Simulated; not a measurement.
# What r²SCAN and PBE0 cost for MgBOCl

MgBOCl (SMILES O=[B][Mg][Cl]) has 4 atoms, and is taken here as neutral and with spin multiplicity 3, which need not be its ground state. A run at the PBE0/def2-TZVPD level (158 basis functions) finished in 18 s, on 2 threads of an Arm Neoverse V1. Every run below took under a minute.

Neighbour distances: Mg–Cl 2.17 Å, Mg–B 2.21 Å, B–O 1.20 Å. Single point, run with an electronic-structure code. Settings: def2-TZVPD (158 functions); unrestricted. PBE0 took 18 s on 2 threads of an Arm Neoverse V1. Result: energy −759.96214 hartree.

Another geometry was used too. Neighbour distances: Mg–Cl 2.10 Å, Mg–B 2.05 Å, B–O 1.19 Å. Single point, run with an electronic-structure code. Settings: def2-SVP (64 functions); unrestricted; no search from other starts. r²SCAN-D4 took 7.8 s on 2 threads of an Arm Neoverse V1. Result: energy −759.87558 hartree.

The PBE0/def2-TZVPD run was launched with `dft run input.yaml --threads 2 --pin off --max-ram 4350MiB --events-out events.jsonl --progress --plain --runs-dir runs`.

Times are wall-clock times, each measured once on a shared host, where other jobs can slow it. The times of the program are those of a development build of December 2026. Unless noted, its times include a search for a lower state from other starts. The results hold for the settings shown, and need not be converged.
